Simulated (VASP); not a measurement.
# The cost of calculations on Ba2Pb3

The system is a crystal of composition Ba2Pb3. A run at the HSE06 level (5 atoms, 3×3×3 k mesh) needed 37 min in VASP, with 4 MPI ranks on an AMD EPYC 7R13 (Zen 3).

Cell: 5 atoms, space group Immm, edges of 6.775, 4.778 and 6.775 Å, angles of 69.3°, 108.4° and 110.7°, 37.47 Å³ per atom. Single points with forces and stress, run with VASP 6.6.1. Settings: no spin polarisation.
- PBE (plane waves to 520 eV with PAW (Ba_sv, Pb_d); 4×4×4 mesh): 1.7 min with 1 MPI rank on an Intel Xeon Platinum 8375C (Ice Lake); no gap, pressure 2.3 GPa, largest force 0.149 eV/Å
- HSE06 (plane waves to 400 eV with PAW (Ba_sv, Pb_d); 3×3×3 mesh): 37 min with 4 MPI ranks on an AMD EPYC 7R13 (Zen 3); no gap, pressure 1.9 GPa, largest force 0.268 eV/Å

No cost ratio is given, since the runs differ in hardware and settings. The time of HSE06 includes a first step with PBE, which took 29 s.

Each step of the HSE06 run was launched with `mpirun -np 4 vasp_std > vasp.out`.

Each time is the wall time of a single run on a host shared with other jobs, which makes it rough. The 3×3×3 mesh is coarse, and a denser one would cost more. The results hold for the settings shown, and need not be converged.
